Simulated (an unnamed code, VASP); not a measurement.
# Timings for PtTlBr5: PBEsol and r²SCAN

The system is a crystal of composition PtTlBr5. A relaxation of cell and atoms at the r²SCAN+rVV10 level (7 atoms, 6×6×6 k mesh) needed 79 s in the unnamed code, on 4 threads of an Arm Neoverse V2.

Starting cell: 7 atoms, space group Immm, edges of 7.372 Å, angles of 140°, 108.2° and 85.5°, 33.70 Å³ per atom. Relaxation of cell and atoms, computed with the unnamed code. Settings: plane waves to 500 eV with PAW; a 6×6×6 k mesh; no spin polarisation. r²SCAN+rVV10 took 79 s on 4 threads of an Arm Neoverse V2. Result: relaxed volume 33.74 Å³/atom, gap 0.03 eV.

The cell is the same as at the start above. Single point with forces, stress and fields on a grid, computed with VASP 6.6.1. Settings: plane waves to 500 eV with PAW (Br, Pt, Tl_d); a 6×6×6 k mesh; no spin polarisation; PBEsol. Result: no gap, pressure 0.0 GPa, largest force 0.007 eV/Å.

The r²SCAN+rVV10 run was launched with `dft run input.yaml --threads 4 --pin off --max-ram 4608MiB --backend cpu --events-out ev --progress --plain --runs-dir out`.

Times are wall-clock times, each measured once on a shared host, where other jobs can slow it. The times of the unnamed code are those of a development build of December 2026. Gaps are read on the k mesh, which can miss the band edges. The results hold for the settings shown, and need not be converged.
